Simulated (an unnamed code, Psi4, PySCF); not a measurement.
# The cost of calculations on CuH2

CuH2 has 3 atoms, and is taken here with a charge of −1 and with spin multiplicity 1. A run at the CCSD(T)/def2-TZVPPD level (101 basis functions) needed 1.6 s in the unnamed code, on 4 threads of an Arm Neoverse N1, building on an earlier run.

Neighbour distances: Cu–H 1.55 Å. Single points, computed with the unnamed code. Hardware for each run: 4 threads of an Arm Neoverse N1.

| Method | Basis | Energy (hartree) | Correlation energy (hartree) | HOMO–LUMO gap (eV) | Wall time | Notes |
| --- | --- | --- | --- | --- | --- | --- |
| PBE-D4 | def2-TZVPD (66 functions) | −1641.49025 | – | 3.23 | 0.56 s | no search from other starts; started from an earlier run |
| revPBE-D4 | def2-TZVPD (66 functions) | −1641.64465 | – | 3.19 | 0.61 s | no search from other starts; started from an earlier run |
| B97M-V | def2-TZVPD (66 functions) | −1641.40184 | – | 3.22 | 1.8 s | no search from other starts; started from an earlier run |
| r²SCAN-D4 | def2-TZVPD (66 functions) | −1641.71885 | – | 3.60 | 1.3 s | no search from other starts; started from an earlier run |
| HF | def2-TZVPD (66 functions) | −1640.05469 | – | 9.38 | 0.25 s | no search from other starts; started from an earlier run |
| r²SCAN0-D4 | def2-TZVPD (66 functions) | −1641.65868 | – | 5.26 | 1.5 s | no search from other starts; started from an earlier run |
| r²SCANh-D4 | def2-TZVPD (66 functions) | −1641.69418 | – | 4.27 | 1.3 s | no search from other starts; started from an earlier run |
| ωB97X-V | def2-TZVPD (66 functions) | −1641.56585 | – | 8.57 | 1.9 s | no search from other starts; started from an earlier run |
| PBE0-DH | def2-SVP (41 functions) | −1641.10791 | – | – | 0.55 s | 5 frozen orbitals |
| MP2 | def2-TZVPD (66 functions) | −1640.55181 | −0.49712 | – | 0.50 s | 9 frozen orbitals; no search from other starts; started from an earlier run |
| RPA@PBE | def2-TZVPD (66 functions) | −1640.64764 | −0.63883 | – | 0.85 s | 9 frozen orbitals; no search from other starts; started from an earlier run |
| CCSD(T) | def2-TZVPPD (101 functions) | −1640.59900 | −0.54309 | – | 1.6 s | 9 frozen orbitals; no search from other starts; started from an earlier run |

No ratio to PBE-D4/def2-TZVPD is drawn for the higher levels, because of different settings or a start from an earlier run. The highest filled level lies above zero in at least one run, where the extra charge is then held only by the finite basis.

Neighbour distances: Cu–H 1.55 Å. Single points, computed with Psi4 1.11.

| Method | Basis | Energy (hartree) | Correlation energy (hartree) | HOMO–LUMO gap (eV) | Hardware | Notes |
| --- | --- | --- | --- | --- | --- | --- |
| CAM-B3LYP-D3(BJ) | pcseg-3 (158 functions) | −1641.89006 | – | 8.31 | 1 thread, AMD EPYC 7R43 (Zen 3) | density fitting; also forces |
| PBE0-2 | aug-cc-pVTZ (139 functions) | −1641.38691 | – | – | 1 thread, Intel Xeon Platinum 8259CL (Cascade Lake) | no frozen orbitals; density fitting; density fitting for correlation |
| MP2 | pcseg-2 (84 functions) | −1640.89405 | −0.83114 | – | 1 thread, AMD EPYC 7R43 (Zen 3) | 5 frozen orbitals |
| MP3 | aug-cc-pVDZ-DK (77 functions) | −1632.93068 | −0.44064 | – | 1 thread, Intel Xeon Platinum 8259CL (Cascade Lake) | 9 frozen orbitals; density fitting; density fitting for correlation |

No ratio to CAM-B3LYP-D3(BJ)/pcseg-3 is drawn for PBE0-2/aug-cc-pVTZ, MP2/pcseg-2 or MP3/aug-cc-pVDZ-DK, since the runs differ in hardware or settings.

The geometry is the same as just above. Single points, run with PySCF 2.14.0. Settings: STO-6G (20 functions). Each one ran with 1 thread of an Arm Neoverse V2.

| Method | Energy (hartree) | Correlation energy (hartree) | HOMO–LUMO gap (eV) | Notes |
| --- | --- | --- | --- | --- |
| PBE0 | −1632.47414 | – | 2.20 |  |
| B2PLYP | −1632.45273 | – | – | 5 frozen orbitals |
| MP2 | −1631.53324 | −0.43669 | – | 5 frozen orbitals |

The highest filled level lies above zero in at least one run, where the extra charge is then held only by the finite basis.

The geometry is the same as just above. Single points, computed with the unnamed code. Settings: STO-3G (20 functions). Hardware for each run: 1 thread of an Arm Neoverse V1.

| Method | Energy (hartree) | Wall time | Notes |
| --- | --- | --- | --- |
| PBE | −1622.32145 | 48 s |  |
| full CI | −1621.59553 | 12 s | 5 frozen orbitals |

No ratio is drawn from the two times, because of searches for a lower state.

The CCSD(T)/def2-TZVPPD run was launched with `dft run in.yaml --threads 4 --pin off --events-out ev --progress --plain --max-ram 3916MiB`.

Times are wall-clock times, each measured once on a shared host, where other jobs can slow it. The times of the unnamed code are those of a development build of December 2026. Unless noted, its times include a search for a lower state from other starts. Results belong to these settings; their convergence is not shown here.
